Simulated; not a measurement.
# SiH4BrF at 11 levels of theory: results, times and hardware

SiH4BrF (SMILES Br.F[SiH3]) has 7 atoms, and is taken here as neutral and with spin multiplicity 1. A run at the CCSD(T)/def2-TZVPPD level (213 basis functions) finished in 45 s, on 4 threads of an Intel Xeon Platinum 8375C (Ice Lake). Every run below took under a minute.

Neighbour distances: Si–F 1.61 Å, Br–H 1.43 Å, Si–H 1.48 Å. No bond of normal length joins HBr and SiH3F, which come within 2.09 Å. Single points, run with an electronic-structure code. Each run used 4 threads of an Intel Xeon Platinum 8375C (Ice Lake).

| Method | Basis | Energy (hartree) | Correlation energy (hartree) | Wall time | Notes |
| --- | --- | --- | --- | --- | --- |
| PBE-D4 | def2-TZVPPD (213 functions) | −2965.36313 | – | 1.6 s |  |
| revPBE-D4 | def2-TZVPPD (213 functions) | −2965.69462 | – | 1.6 s |  |
| B97M-V | def2-TZVPPD (213 functions) | −2965.43072 | – | 3.9 s |  |
| r²SCAN-D4 | def2-TZVPPD (213 functions) | −2965.91891 | – | 3.1 s |  |
| HF | STO-3G (36 functions) | −2930.61854 | – | 0.10 s |  |
| B3LYP-D4 | def2-TZVPPD (213 functions) | −2966.06962 | – | 2.4 s |  |
| HSE06-D4 | def2-TZVPPD (213 functions) | −2965.47828 | – | 2.2 s |  |
| ωB97M-V | def2-TZVPPD (213 functions) | −2965.80120 | – | 6.0 s |  |
| B2PLYP | def2-TZVPPD (213 functions) | −2965.44909 | – | 4.2 s | 15 frozen orbitals |
| MP2 | def2-QZVPPD (372 functions) | −2964.32685 | −1.02748 | 11 s | 15 frozen orbitals |
| CCSD(T) | def2-TZVPPD (213 functions) | −2963.96546 | −0.72913 | 45 s | 15 frozen orbitals |

On like hardware and at like settings, ωB97M-V/def2-TZVPPD took about 3.8 times as long as PBE-D4/def2-TZVPPD, B2PLYP/def2-TZVPPD about 2.6 times and CCSD(T)/def2-TZVPPD about 28 times. No ratio to PBE-D4/def2-TZVPPD is drawn for MP2/def2-QZVPPD, since the runs differ in settings.

The CCSD(T)/def2-TZVPPD run was launched with `dft run in.yaml --threads 4 --pin off --events-out ev --progress --plain --max-ram 9574MiB`.

Each time is the wall time of a single run on a host shared with other jobs, which makes it rough. The times of the program are those of a development build of December 2026. Unless noted, its times include a search for a lower state from other starts. The results hold for the settings shown, and need not be converged.
